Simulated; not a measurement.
# The cost of calculations on Li9Nb8O24

The system is a supercell of composition Li9Nb8O24 with a charge of +1 per cell. A run at the HSE06 level (41 atoms, 1×1×1 shifted k mesh) took 11 s, on one NVIDIA H100 GPU and 2 threads of an AMD EPYC 7R13 (Zen 3). Every run below took under a minute.

Cell: 41 atoms, edges of 5.550, 11.101 and 11.101 Å, angles of 55.7°, 10.63 Å³ per atom. Single points with forces, computed with an electronic-structure code. Settings: no spin polarisation. Each one ran with one NVIDIA H100 GPU and 2 threads of an AMD EPYC 7R13 (Zen 3).

| Method | Basis | k mesh | Gap (eV) | Largest force (eV/Å) | Wall time |
| --- | --- | --- | --- | --- | --- |
| PBE | PAW (an earlier set), 420 eV | 2×2×2 shifted | 3.51 | 0.059 | 2.5 s |
| r²SCAN | PAW (an earlier set), 500 eV | 1×1×1 shifted | 3.98 | 0.149 | 2.3 s |
| HSE06 | PAW (an earlier set), 420 eV | 1×1×1 shifted | 5.05 | 0.452 | 11 s |

No ratio to PBE is drawn for r²SCAN or HSE06, since the runs differ in settings.

Times are wall-clock times, each measured once on a shared host, where other jobs can slow it. Other jobs may have used the GPU too. The program was a development build of December 2026, and later builds may differ in speed. Gaps lie between the cell's highest filled and lowest empty level on the k mesh. The 1×1×1 and 2×2×2 meshes are coarse, and a denser one would cost more. The results hold for the settings shown, and need not be converged.
